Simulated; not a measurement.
LuAgTe2: results and run times by method

The system is a crystal of composition LuAgTe2. A run at the HSE06 level (4 atoms, 6×6×2 k mesh) needed 3.0 min, on 2 threads of an Arm Neoverse V2.

Cell: 4 atoms, space group P3m1, edges of 4.395, 4.395 and 7.401 Å, angles of 90°, 90° and 120°, 30.95 Å³ per atom. Single points with forces and stress, computed with an electronic-structure code. Settings: no spin polarisation.

Method                           Basis        k mesh  Gap (eV)  Pressure (GPa)  Largest force (eV/Å)  Wall time  Hardware                    Notes
PBE                              PAW, 420 eV  6×6×2   1.07      0.8             0.044                 6.0 s      4 threads, Arm Neoverse N1  also fields on a grid
r²SCAN                           PAW, 500 eV  6×6×4   1.43      0.0             0.002                 17 s       2 threads, Arm Neoverse V2  also bands on a path
HSE06                            PAW, 420 eV  6×6×2   1.82      0.5             0.025                 3.0 min    2 threads, Arm Neoverse V2  also bands on a path
PBE0                             PAW, 420 eV  6×6×2   2.46      0.5             0.023                 2.8 min    2 threads, Arm Neoverse V2  also bands on a path and fields on a grid
dielectric-dependent PBE hybrid  PAW, 420 eV  6×6×2   1.61      0.7             0.024                 6.3 min    2 threads, Arm Neoverse V2  also bands on a path

No ratio to PBE is drawn for the higher levels, since the runs differ in hardware and settings. From PBE to HSE06 the gap goes from 1.07 to 1.82 eV.

Starting cell: 4 atoms, space group P3m1, edges of 4.426, 4.426 and 7.411 Å, angles of 90°, 90° and 120°, 31.43 Å³ per atom. Relaxations of cell and atoms, run with an electronic-structure code. Settings: a 6×6×4 k mesh; no spin polarisation. Each run used 2 threads of an Arm Neoverse V2.

Method  Basis        Relaxed volume (Å³/atom)  Gap (eV)  Wall time
LDA     PAW, 420 eV  28.54                     0.78      60 s
r²SCAN  PAW, 500 eV  30.95                     1.43      74 s

No cost ratio is given, since the runs differ in settings.

The HSE06 run was launched with:
    dft run input.yaml --threads 2 --pin off --max-ram 2211MiB --backend cpu --events-out ev --progress --plain --runs-dir out

Each time is the wall time of a single run on a host shared with other jobs, which makes it rough. The times of the program are those of a development build of December 2026. Gaps are read on the k mesh, which can miss the band edges. The results hold for the settings shown, and need not be converged.
